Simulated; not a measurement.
GeSiH4OCl at 2 levels of theory: results, times and hardware

GeSiH4OCl (SMILES [OH][Ge]([SiH3])[Cl]) has 8 atoms, and is taken here as neutral and with spin multiplicity 2. A run at the r²SCAN-D4/def2-SVP level (102 basis functions) finished in 2.6 s, on 2 threads of an Intel Xeon 6975P-C (Granite Rapids). Every run below took under ten seconds.

Neighbour distances include: Ge–Cl 2.22 Å, Ge–Si 2.59 Å, Ge–O 1.80 Å, Si–H 1.46 Å. Single points, computed with an electronic-structure code. Settings: unrestricted. Hardware for each run: 2 threads of an Intel Xeon 6975P-C (Granite Rapids).

Method     Basis                     Energy (hartree)  Wall time  Notes
r²SCAN-D4  def2-SVP (102 functions)  −2903.70168       2.6 s      no search from other starts
HF         STO-3G (45 functions)     −2868.13380       0.24 s

No ratio is drawn from the two times, since the runs differ in settings.

The r²SCAN-D4/def2-SVP run was launched with:
    dft run input.yaml --threads 2 --pin off --max-ram 4350MiB --events-out events.jsonl --progress --plain --runs-dir runs

Times are wall-clock times, each measured once on a host shared with other jobs, which makes it rough. The program was a development build of December 2026, and later builds may differ in speed. Unless noted, its times include a search for a lower state from other starts. Results belong to these settings; their convergence is not shown here.
